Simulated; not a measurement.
B3H5: results and run times by method

B3H5 has 8 atoms, and is taken here as neutral and with spin multiplicity 1. A run at the CCSD(T)/def2-TZVPP level (163 basis functions) needed 6.5 s, on 2 threads of an Intel Xeon 6975P-C (Granite Rapids). Every run below took under ten seconds.

Neighbour distances: B–B 1.62 Å, B–H 1.20 to 1.21 Å. Single points, run with an electronic-structure code. Settings: def2-TZVPP (163 functions). Each one ran with 2 threads of an Intel Xeon 6975P-C (Granite Rapids).

Method     Energy (hartree)  Correlation energy (hartree)  HOMO–LUMO gap (eV)  Wall time  Notes
PBE-D4     −77.34202         –                             –                   0.65 s
r²SCAN-D4  −77.42585         –                             –                   1.1 s
B3LYP-D4   −77.51562         –                             –                   0.80 s
PBE0-D4    −77.36806         –                             6.50                0.80 s
ωB97M-V    −77.42561         –                             –                   2.1 s
CCSD(T)    −77.26266         −0.35601                      –                   6.5 s      3 frozen orbitals

At the same numerical settings on the same kind of machine, ωB97M-V took about 2.0 times as long as r²SCAN-D4, and CCSD(T) about 6.2 times. No ratio to r²SCAN-D4 is drawn for B3LYP-D4 or PBE0-D4, because of a very short run.

The CCSD(T) run was launched with:
    dft run in.yaml --threads 2 --pin off --events-out ev --progress --plain --max-ram 4352MiB

Each time is the wall time of a single run on a shared host, where other jobs can slow it. The times of the program are those of a development build of December 2026. Unless noted, its times include a search for a lower state from other starts. Results belong to these settings; their convergence is not shown here.
